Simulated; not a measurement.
How long does CCSD(T) take for CH5F2N2?

CH5F2N2 (SMILES [NH3+]NC(F)F) has 10 atoms, and is taken here with a charge of +1 and with spin multiplicity 1. A run at the CCSD(T)/def2-SVP level (95 basis functions) took 7.5 s, on 2 threads of an Arm Neoverse V1. Every run below took under ten seconds.

Neighbour distances include: C–F 1.34 to 1.35 Å, N–N 1.43 Å, C–N 1.44 Å, N–H 1.02 to 1.04 Å. Single points, computed with an electronic-structure code. Hardware for each run: 2 threads of an Arm Neoverse V1.

Method   Basis                       Energy (hartree)  Correlation energy (hartree)  HOMO–LUMO gap (eV)  Wall time  Notes
PBE0     def2-TZVPD (236 functions)  −349.79636        –                             9.08                6.6 s      also forces
MP2      def2-TZVPP (225 functions)  −349.50435        −1.07850                      –                   4.2 s      5 frozen orbitals
CCSD(T)  def2-SVP (95 functions)     −348.89599        −0.89510                      –                   7.5 s      5 frozen orbitals

No ratio to PBE0/def2-TZVPD is drawn for MP2/def2-TZVPP or CCSD(T)/def2-SVP, since the runs differ in settings.

Another geometry was used too. Neighbour distances include: C–F 1.34 to 1.36 Å, N–N 1.44 Å, C–N 1.43 Å, N–H 1.02 to 1.04 Å. Single point, run with an electronic-structure code. Settings: def2-SVP (95 functions); no search from other starts. r²SCAN-D4 took 1.6 s on 2 threads of an Arm Neoverse V1. Result: energy −349.56796 hartree.

The CCSD(T)/def2-SVP run was launched with:
    dft run input.yaml --threads 2 --pin off --max-ram 4350MiB --events-out events.jsonl --progress --plain --runs-dir runs

Times are wall-clock times, each measured once on a shared host, where other jobs can slow it. The times of the program are those of a development build of December 2026. Unless noted, its times include a search for a lower state from other starts. Results belong to these settings; their convergence is not shown here.
